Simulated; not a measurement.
# Timings for MoB107N108: PBEsol and HSE06

The system is a supercell of composition MoB107N108 with a charge of +1 per cell. A run at the HSE06 level (216 atoms, 1×1×1 shifted k mesh) took 72 s, on one NVIDIA GB200 GPU and 8 threads of an Arm Neoverse V2. Every run below took under five minutes.

Cell: 216 atoms, edges of 10.817 Å, angles of 90°, 5.86 Å³ per atom. Single point with forces, populations and analysis of states, run with an electronic-structure code. Settings: plane waves to 420 eV with PAW; a 1×1×1 shifted k mesh; no spin polarisation; symmetry off. HSE06 took 72 s on one NVIDIA GB200 GPU and 8 threads of an Arm Neoverse V2. Result: gap 1.79 eV, largest force 0.236 eV/Å.

Starting cell: 216 atoms, edges of 10.817 Å, angles of 90°, 5.86 Å³ per atom. Its atoms' positions may differ from those above. Relaxation of the atoms, run with an electronic-structure code. Further output: populations. Settings: plane waves to 420 eV with PAW; a 1×1×1 shifted k mesh; no spin polarisation; symmetry off. PBEsol took 8.9 s on one NVIDIA GB200 GPU and 8 threads of an Arm Neoverse V2. Result: no gap.

The HSE06 run was launched with `dft run in.yaml --threads 8 --pin off --max-ram 118750MiB --runs-dir r --events-out ev --progress --plain --backend cuda --devices 0, --max-vram 170GiB`.

Times are wall-clock times, each measured once on a host shared with other jobs, which makes it rough. Other jobs may have used the GPU too. The program was a development build of December 2026, and later builds may differ in speed. Gaps lie between the cell's highest filled and lowest empty level on the k mesh. The 1×1×1 mesh is coarse, and a denser one would cost more. Results belong to these settings; their convergence is not shown here.
